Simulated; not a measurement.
# Timings for Si2N2H5Cl3: PBE, CCSD(T) and more

Si2N2H5Cl3 (SMILES N[SiH](Cl)[Si](N)(Cl)Cl) has 12 atoms, and is taken here as neutral and with spin multiplicity 1. A run at the CCSD(T)/def2-TZVPP level (342 basis functions) took 8.0 s, on one NVIDIA H100 GPU and 2 threads of an AMD EPYC 7R13 (Zen 3). Every run below took under ten seconds.

Neighbour distances include: Si–Cl 2.05 to 2.09 Å, Si–Si 2.33 Å, Si–N 1.70 Å, Si–H 1.48 Å. Single points, computed with an electronic-structure code. Hardware for each run: one NVIDIA H100 GPU and 2 threads of an AMD EPYC 7R13 (Zen 3).

| Method | Basis | Energy (hartree) | Correlation energy (hartree) | HOMO–LUMO gap (eV) | Dipole (D) | Wall time | Notes |
| --- | --- | --- | --- | --- | --- | --- | --- |
| PBE-D4 | def2-TZVPP (342 functions) | −2071.47039 | – | 5.35 | 2.62 | 3.8 s | also forces |
| r²SCAN-D4 | def2-TZVPP (342 functions) | −2072.25721 | – | 5.92 | 2.64 | 4.5 s | also forces |
| B3LYP-D4 | def2-TZVPP (342 functions) | −2072.55933 | – | 7.12 | 2.57 | 6.0 s | also forces |
| PBE0-D4 | def2-TZVPP (342 functions) | −2071.64475 | – | 7.50 | – | 4.0 s |  |
| ωB97X-V | def2-TZVPP (342 functions) | −2072.12351 | – | 11.85 | – | 7.5 s |  |
| B2PLYP | def2-TZVPP (342 functions) | −2071.73638 | – | – | – | 2.7 s | 27 frozen orbitals |
| MP2 | def2-QZVPP (614 functions) | −2069.92695 | −1.33540 | – | – | 3.8 s | 27 frozen orbitals |
| CCSD(T) | def2-TZVPP (342 functions) | −2069.88311 | −1.35331 | – | – | 8.0 s | 27 frozen orbitals |

No ratio to PBE-D4/def2-TZVPP is drawn for the higher levels, because of different settings or a GPU on a shared host.

The CCSD(T)/def2-TZVPP run was launched with `dft run in.yaml --threads 2 --pin off --events-out ev --progress --plain --max-ram 20480MiB --backend cuda --devices 0, --max-vram 18GiB`.

Times are wall-clock times, each measured once on a shared host, where other jobs can slow it. Other jobs may have used the GPU too. The program was a development build of December 2026, and later builds may differ in speed. Unless noted, its times include a search for a lower state from other starts. The results hold for the settings shown, and need not be converged.
